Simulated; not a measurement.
# How long does r²SCAN take for GeSiH5TeF?

GeSiH5TeF (SMILES [F][GeH3].[SiH2]=[Te]) has 9 atoms, and is taken here as neutral and with spin multiplicity 1. A run at the r²SCAN-D4/def2-SVP level (115 basis functions) needed 1.1 s, on 2 threads of an Intel Xeon 6975P-C (Granite Rapids).

Neighbour distances: Si–Te 2.34 Å, Ge–F 1.75 Å, Ge–H 1.49 to 1.50 Å, Si–H 1.46 Å. No bond of normal length joins GeH3F and SiH2Te, which come within 2.86 Å. Single points, run with an electronic-structure code. Hardware for each run: 2 threads of an Intel Xeon 6975P-C (Granite Rapids).

| Method | Basis | Energy (hartree) | HOMO–LUMO gap (eV) | Wall time | Notes |
| --- | --- | --- | --- | --- | --- |
| r²SCAN-D4 | def2-SVP (115 functions) | −2736.96682 | 2.14 | 1.1 s | no search from other starts; core potential |
| HF | STO-3G (64 functions) | −8985.40930 | – | 0.54 s |  |

No cost ratio is given, since the runs differ in settings.

The r²SCAN-D4/def2-SVP run was launched with `dft run input.yaml --threads 2 --pin off --max-ram 4350MiB --events-out events.jsonl --progress --plain --runs-dir runs`.

Times are wall-clock times, each measured once on a shared host, where other jobs can slow it. The program was a development build of December 2026, and later builds may differ in speed. Unless noted, its times include a search for a lower state from other starts. Results belong to these settings; their convergence is not shown here.
